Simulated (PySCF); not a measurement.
How long does PBE0 take for C8H16?

C8H16 (SMILES C=C(CC)CCCC) has 24 atoms, and is taken here as neutral and with spin multiplicity 1. An NMR calculation at the PBE0/6-31G* level (144 basis functions) finished in 20 s in PySCF, on 1 thread of an Arm Neoverse V2. Every run below took under a minute.

Neighbour distances: C–C 1.32 to 1.53 Å, C–H 1.08 to 1.09 Å. NMR calculation, run with PySCF 2.14.0 (with in-house routines). Settings: 6-31G* (144 functions); density fitting. PBE0 took 20 s on 1 thread of an Arm Neoverse V2. Result: mean C shielding 146.3 ppm, mean H shielding 30.45 ppm, HOMO–LUMO gap 7.84 eV.

Another geometry was used too. Neighbour distances: C–C 1.33 to 1.54 Å, C–H 1.08 to 1.10 Å. Single point, run with PySCF 2.14.0 (with in-house routines). Settings: 6-31+G* (176 functions); density fitting. PBE took 28 s on 1 thread of an Arm Neoverse V2. Result: energy −314.01405 hartree, HOMO–LUMO gap 5.09 eV, dipole 0.58 D.

Times are wall-clock times, each measured once on a host shared with other jobs, which makes it rough. Results belong to these settings; their convergence is not shown here.
